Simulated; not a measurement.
# How long does CCSD(T) take for Ca2H6O5?

Ca2H6O5 has 13 atoms, and is taken here as neutral and with spin multiplicity 1. A run at the CCSD(T)/def2-SVP level (148 basis functions) finished in 60 s, on 4 threads of an Arm Neoverse V1, building on an earlier run. Every run below took under five minutes.

Neighbour distances: Ca–Ca 3.39 Å, Ca–O 2.02 to 2.38 Å, Ca–H 2.31 Å, O–H 0.96 to 1.03 Å. Single points, run with an electronic-structure code. Settings: no search from other starts. Each run used 4 threads of an Arm Neoverse V1.

| Method | Basis | Energy (hartree) | Correlation energy (hartree) | HOMO–LUMO gap (eV) | Dipole (D) | Wall time | Notes |
| --- | --- | --- | --- | --- | --- | --- | --- |
| PBE-D4 | def2-TZVP (263 functions) | −1734.57683 | – | 3.83 | – | 3.6 s | started from an earlier run |
| r²SCAN-D4 | def2-TZVP (263 functions) | −1735.16202 | – | 4.65 | 1.91 | 8.5 s | started from an earlier run; also forces |
| HF | STO-3G (57 functions) | −1712.60538 | – | 11.53 | – | 0.30 s |  |
| LC-ωPBE | def2-TZVP (263 functions) | −1734.89660 | – | 10.53 | – | 4.8 s | started from an earlier run |
| PBE0-D4 | def2-TZVP (263 functions) | −1734.65561 | – | 6.04 | – | 6.5 s | started from an earlier run |
| r²SCANh-D4 | def2-TZVP (263 functions) | −1735.13393 | – | 5.43 | – | 10 s | started from an earlier run |
| PBE-QIDH | def2-TZVP (263 functions) | −1734.39618 | – | – | – | 11 s | 15 frozen orbitals; started from an earlier run |
| MP2 | def2-TZVP (263 functions) | −1733.48238 | −1.67834 | – | – | 6.5 s | 15 frozen orbitals; started from an earlier run |
| RPA@PBE | def2-TZVP (263 functions) | −1734.24047 | −2.53199 | – | – | 11 s | 15 frozen orbitals; started from an earlier run |
| CCSD(T) | def2-SVP (148 functions) | −1732.49936 | −1.31327 | – | – | 60 s | 15 frozen orbitals; started from an earlier run |

No ratio to PBE-D4/def2-TZVP is drawn for the higher levels, because of different settings or a start from an earlier run.

The CCSD(T)/def2-SVP run was launched with `dft run in.yaml --threads 4 --pin off --events-out ev --progress --plain --max-ram 4787MiB`.

Each time is the wall time of a single run on a host shared with other jobs, which makes it rough. The times of the program are those of a development build of December 2026. The results hold for the settings shown, and need not be converged.
